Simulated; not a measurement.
# C5H7FO2 at 2 levels of theory: results, times and hardware

C5H7FO2 (SMILES CC(=O)C1OC1CF) has 15 atoms, and is taken here as neutral and with spin multiplicity 3, which need not be its ground state. A run at the PBE0/def2-SVPD level (225 basis functions) needed 30 s, on 2 threads of an Arm Neoverse N1.

Neighbour distances: C–F 1.37 Å, C–O 1.21 to 1.42 Å, C–C 1.47 to 1.50 Å, C–H 1.10 Å. Single point, computed with an electronic-structure code. Settings: def2-SVPD (225 functions); unrestricted. PBE0 took 30 s on 2 threads of an Arm Neoverse N1. Result: energy −444.06555 hartree.

Another geometry was used too. Neighbour distances: C–F 1.37 Å, C–O 1.20 to 1.40 Å, C–C 1.48 to 1.51 Å, C–H 1.09 to 1.10 Å. Single point, computed with an electronic-structure code. Settings: def2-SVP (147 functions); unrestricted; no search from other starts. r²SCAN-D4 took 13 s on 2 threads of an Arm Neoverse N1. Result: energy −444.28324 hartree.

The PBE0/def2-SVPD run was launched with `dft run input.yaml --threads 2 --pin off --max-ram 5220MiB --events-out events.jsonl --progress --plain --runs-dir runs`.

Each time is the wall time of a single run on a shared host, where other jobs can slow it. The times of the program are those of a development build of December 2026. Unless noted, its times include a search for a lower state from other starts. Results belong to these settings; their convergence is not shown here.
